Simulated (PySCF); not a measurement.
# Timings for C3H10PSi: CAM-B3LYP and PBE0

C3H10PSi (SMILES C=C[SiH](C)[PH3+]) has 15 atoms, and is taken here with a charge of +1 and with spin multiplicity 1. A TDDFT calculation at the PBE0/def2-SVPD level (188 basis functions) finished in 22 s in PySCF, on 1 thread of an AMD EPYC 7B13 (Zen 3).

Neighbour distances include: Si–P 2.40 Å, Si–C 1.88 to 1.89 Å, C–C 1.33 Å, P–H 1.38 Å. TDDFT calculations with polarisability, run with PySCF 2.14.0 (with in-house routines). Settings: def2-SVPD (188 functions); density fitting. Each one ran with 1 thread of an AMD EPYC 7B13 (Zen 3).

| Method | Lowest singlet excitation (eV) | HOMO–LUMO gap (eV) | Wall time | Notes |
| --- | --- | --- | --- | --- |
| CAM-B3LYP | 6.42 | 9.51 | 18 s | 3 singlets and 5 triplets; Tamm–Dancoff |
| PBE0 | 5.92 | 7.11 | 22 s | 6 singlets and 2 triplets; also fields on a grid |

No cost ratio is given, since the runs differ in settings.

Times are wall-clock times, each measured once on a shared host, where other jobs can slow it. The results hold for the settings shown, and need not be converged.
